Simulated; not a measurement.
# Timings for C5H15GeNSi: BLYP and B2PLYP

C5H15GeNSi (SMILES C=C[N]([GeH3])[Si](C)(C)C) has 23 atoms, and is taken here as neutral and with spin multiplicity 3, which need not be its ground state. A run at the B2PLYP/def2-SVPD level (302 basis functions) took 11 s, on one NVIDIA H100 GPU and 4 threads of an AMD EPYC 7R13 (Zen 3). Every run below took under five minutes.

Neighbour distances include: Ge–N 1.85 Å, Si–N 1.76 Å, Si–C 1.87 Å, C–N 1.39 Å. Single point, run with an electronic-structure code. Settings: aug-pcseg-2 (730 functions); restricted open-shell. BLYP-D3(BJ) took 74 s on one NVIDIA H100 GPU and 4 threads of an AMD EPYC 7R13 (Zen 3). Result: energy −2620.82523 hartree.

Another geometry was used too. Neighbour distances include: Ge–N 1.78 Å, Si–N 1.69 Å, Si–C 1.79 to 1.80 Å, C–N 1.33 Å. The geometry need not be a minimum. Single point, computed with an electronic-structure code. Settings: def2-SVPD (302 functions); unrestricted. B2PLYP (20 frozen orbitals) took 11 s on one NVIDIA H100 GPU and 4 threads of an AMD EPYC 7R13 (Zen 3). Result: energy −2619.31046 hartree.

The B2PLYP/def2-SVPD run was launched with `dft run in.yaml --threads 4 --pin off --events-out ev --progress --plain --max-ram 46080MiB --backend cuda --devices 0, --max-vram 37GiB`.

Times are wall-clock times, each measured once on a shared host, where other jobs can slow it. Other jobs may have used the GPU too. The times of the program are those of a development build of December 2026. Unless noted, its times include a search for a lower state from other starts. The results hold for the settings shown, and need not be converged.
